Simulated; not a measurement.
# C4H6N2S2 at 3 levels of theory: results, times and hardware

C4H6N2S2 (SMILES CSc1nsnc1C) has 14 atoms, and is taken here as neutral and with spin multiplicity 1. A run at the CCSD(T)/def2-SVP level (150 basis functions) finished in 26 s, on 4 threads of an Intel Xeon Platinum 8175M (Skylake). Every run below took under a minute.

Neighbour distances include: N–S 1.67 to 1.68 Å, C–S 1.76 to 1.82 Å, C–N 1.33 Å, C–C 1.46 to 1.50 Å. Single points, computed with an electronic-structure code. Each one ran with 4 threads of an Intel Xeon Platinum 8175M (Skylake).

| Method | Basis | Energy (hartree) | Correlation energy (hartree) | Wall time | Notes |
| --- | --- | --- | --- | --- | --- |
| MP2 | def2-TZVPP (354 functions) | −1060.43721 | −1.41845 | 14 s | 16 frozen orbitals |
| CCSD(T) | def2-SVP (150 functions) | −1059.67134 | −1.24208 | 26 s | 16 frozen orbitals |

No cost ratio is given, since the runs differ in settings.

Another geometry was used too. Neighbour distances include: N–S 1.63 Å, C–S 1.74 to 1.81 Å, C–N 1.31 Å, C–C 1.43 to 1.48 Å. Single point, computed with an electronic-structure code. Settings: def2-SVP (150 functions); no search from other starts. r²SCAN-D4 took 2.0 s on 4 threads of an Intel Xeon Platinum 8175M (Skylake). Result: energy −1061.26724 hartree.

The CCSD(T)/def2-SVP run was launched with `dft run input.yaml --threads 4 --pin off --max-ram 7830MiB --events-out events.jsonl --progress --plain --runs-dir runs`.

Each time is the wall time of a single run on a host shared with other jobs, which makes it rough. The times of the program are those of a development build of December 2026. Unless noted, its times include a search for a lower state from other starts. The results hold for the settings shown, and need not be converged.
